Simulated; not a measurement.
The cost of calculations on C3H4BeO

C3H4BeO (SMILES CC#[C][Be][OH]) has 9 atoms, and is taken here as neutral and with spin multiplicity 3, which need not be its ground state. A run at the PBE0/def2-TZVPD level (209 basis functions) finished in 68 s, on 1 thread of an Arm Neoverse V1. Every run below took under five minutes.

Neighbour distances include: C–C 1.23 to 1.45 Å, Be–O 1.39 Å, Be–C 1.63 Å, O–H 0.95 Å. Single point, run with an electronic-structure code. Settings: def2-TZVPD (209 functions); unrestricted. PBE0 took 68 s on 1 thread of an Arm Neoverse V1. Result: energy −206.36981 hartree.

Another geometry was used too. Neighbour distances include: C–C 1.21 to 1.45 Å, Be–O 1.38 Å, Be–C 1.66 Å, O–H 0.94 Å. Single point, computed with an electronic-structure code. Settings: def2-SVP (85 functions); unrestricted; no search from other starts. r²SCAN-D4 took 50 s on 1 thread of an Arm Neoverse V1. Result: energy −206.25589 hartree.

The PBE0/def2-TZVPD run was launched with:
    dft run input.yaml --threads 1 --pin off --max-ram 2610MiB --events-out events.jsonl --progress --plain --runs-dir runs

Each time is the wall time of a single run on a host shared with other jobs, which makes it rough. The program was a development build of December 2026, and later builds may differ in speed. Unless noted, its times include a search for a lower state from other starts. Results belong to these settings; their convergence is not shown here.
